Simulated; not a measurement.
# The cost of calculations on C2HAlB

C2HAlB (SMILES [CH-]1[b-]2[Al+][c]21) has 5 atoms, and is taken here with a charge of −1 and with spin multiplicity 1. A run at the r²SCAN-D4/def2-SVPD level (92 basis functions) took 1.0 s, on 1 thread of an Intel Xeon 6975P-C (Granite Rapids).

Neighbour distances include: Al–C 2.07 Å, Al–B 2.10 Å, C–C 1.36 Å, B–C 1.48 to 1.77 Å. Single points, computed with an electronic-structure code. Each one ran with 1 thread of an Intel Xeon 6975P-C (Granite Rapids).
- r²SCAN-D4 (def2-SVPD, 92 functions; no search from other starts): 1.0 s; energy −343.75268 hartree
- HF (STO-3G, 25 functions): 0.10 s; energy −338.36782 hartree

No ratio is drawn from the two times, since the runs differ in settings.

The r²SCAN-D4/def2-SVPD run was launched with `dft run input.yaml --threads 1 --pin off --max-ram 2610MiB --events-out events.jsonl --progress --plain --runs-dir runs`.

Each time is the wall time of a single run on a shared host, where other jobs can slow it. The program was a development build of December 2026, and later builds may differ in speed. Unless noted, its times include a search for a lower state from other starts. The results hold for the settings shown, and need not be converged.
